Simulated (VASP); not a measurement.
# What LDA and r²SCAN cost for TiBr3

The system is a crystal of composition TiBr3. A run at the r²SCAN level (4 atoms, 6×6×6 k mesh) finished in 7.6 min in VASP, with 1 MPI rank on an AMD EPYC (Zen 5). Every run below took under ten minutes.

Cell: 4 atoms, space group Pm-3m, edges of 5.144 Å, angles of 90°, 34.03 Å³ per atom. Single points with populations, run with VASP 6.6.1. Settings: a 6×6×6 k mesh; spin-polarised. Hardware for each run: 1 MPI rank on an AMD EPYC (Zen 5).
- LDA (plane waves to 500 eV with PAW (Br, Ti_sv)): 96 s; no gap, pressure −3.8 GPa, net moment 0.50 μB
- PBEsol (plane waves to 500 eV with PAW (Br, Ti_sv)): 7.1 min; no gap, pressure −2.3 GPa, net moment 0.51 μB
- r²SCAN (plane waves to 550 eV with PAW (Br, Ti_sv)): 7.6 min; no gap, pressure −0.4 GPa, net moment 1.00 μB

No ratio to LDA is drawn for r²SCAN, since the runs differ in settings. The time of r²SCAN includes a first step with PBE, which took 2.6 min.

Each step of the r²SCAN run was launched with `mpirun -np 1 vasp_std > vasp.out`.

Each time is the wall time of a single run on a shared host, where other jobs can slow it. Results belong to these settings; their convergence is not shown here.
